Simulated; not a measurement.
# The cost of calculations on HTeS

HTeS (SMILES S[Te]) has 3 atoms, and is taken here as neutral and with spin multiplicity 2. A run at the CCSD(T)/def2-TZVPP level (106 basis functions) finished in 1.9 min, on 2 threads of an Arm Neoverse V2. Every run below took under five minutes.

Neighbour distances: Te–S 2.37 Å, S–H 1.33 Å. The geometry need not be a minimum. Single points with forces, run with an electronic-structure code. Settings: def2-TZVPP (106 functions); unrestricted; core potential. Each run used 2 threads of an Arm Neoverse V2.
- PBE-D4: 3.3 s; energy −666.65961 hartree, dipole 0.90 D
- r²SCAN-D4: 8.5 s; energy −666.91127 hartree, dipole 0.91 D
- PBE0-D4: 2.6 s; energy −666.70683 hartree, dipole 0.89 D
- ωB97M-V: 18 s; energy −666.78032 hartree, dipole 0.86 D
- CCSD(T) (9 frozen orbitals): 1.9 min; energy −665.77532 hartree, correlation energy −0.63171 hartree

No ratio to PBE-D4 is drawn for the higher levels, because of different settings or searches for a lower state.

The CCSD(T) run was launched with `dft run in.yaml --threads 2 --pin off --events-out ev --progress --plain --max-ram 3481MiB`.

Each time is the wall time of a single run on a shared host, where other jobs can slow it. The times of the program are those of a development build of December 2026. Unless noted, its times include a search for a lower state from other starts. The results hold for the settings shown, and need not be converged.
